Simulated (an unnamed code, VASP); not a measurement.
What PBE and r²SCAN cost for GaSb3

The system is a crystal of composition GaSb3. A run at the r²SCAN level (8 atoms, 4×4×4 k mesh) needed 3.7 min in VASP, with 1 MPI rank on an AMD EPYC (Zen 5).

Cell: 8 atoms, space group Pm-3n, edges of 5.959 Å, angles of 90°, 26.45 Å³ per atom. Single points, run with VASP 6.6.1. Settings: a 4×4×4 k mesh; no spin polarisation.

Method  Basis                   Gap (eV)  Pressure (GPa)  Wall time  Hardware
PBE     PAW (Ga_d, Sb), 500 eV  none      0.0             80 s       1 MPI rank, Intel Xeon Platinum 8259CL (Cascade Lake)
r²SCAN  PAW (Ga_d, Sb), 550 eV  none      −0.7            3.7 min    1 MPI rank, AMD EPYC (Zen 5)

No ratio is drawn from the two times, since the runs differ in hardware and settings. The time of r²SCAN includes a first step with PBE, which took 53 s.

The starting cell is the same as above. Relaxation of cell and atoms, run with the unnamed code. Settings: plane waves to 500 eV with PAW; a 6×6×6 k mesh; no spin polarisation. r²SCAN result: relaxed volume 26.19 Å³/atom, no gap.

Each step of the r²SCAN (VASP) run was launched with:
    mpirun -np 1 vasp_std > vasp.out

Each time is the wall time of a single run on a host shared with other jobs, which makes it rough. The unnamed code was a development build of December 2026. Results belong to these settings; their convergence is not shown here.
